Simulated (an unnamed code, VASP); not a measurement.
# C2N2H3O: results and run times by method

The system is a periodic cell of composition C2N2H3O. A relaxation of cell and atoms at the r²SCAN-D3(BJ) level (32 atoms, 4×4×2 k mesh) finished in 70 s in the unnamed code, on 8 threads of an Arm Neoverse V1.

Starting cell: 32 atoms, space group Cmcm, edges of 5.194, 5.194 and 10.699 Å, angles of 90°, 90° and 90.2°, 9.02 Å³ per atom. Relaxation of cell and atoms, run with the unnamed code. Settings: plane waves to 500 eV with PAW; a 4×4×2 k mesh; no spin polarisation. r²SCAN-D3(BJ) took 70 s on 8 threads of an Arm Neoverse V1. Result: relaxed volume 8.66 Å³/atom, gap 5.41 eV.

The cell is the same as at the start above. Single point with forces and stress, computed with VASP 6.6.1. Settings: plane waves to 1340 eV with PAW (C_h, H_h, N_h, O_h); a 4×4×2 k mesh; no spin polarisation; PBE-D3(BJ). Result: gap 4.88 eV, pressure −0.2 GPa, largest force 0.019 eV/Å.

The r²SCAN-D3(BJ) run was launched with `dft run input.yaml --threads 8 --pin off --max-ram 16384MiB --backend cpu --events-out ev --progress --plain --runs-dir out`.

Times are wall-clock times, each measured once on a host shared with other jobs, which makes it rough. The unnamed code was a development build of December 2026, and later builds may differ in speed. Gaps are read on the k mesh, which can miss the band edges. Results belong to these settings; their convergence is not shown here.
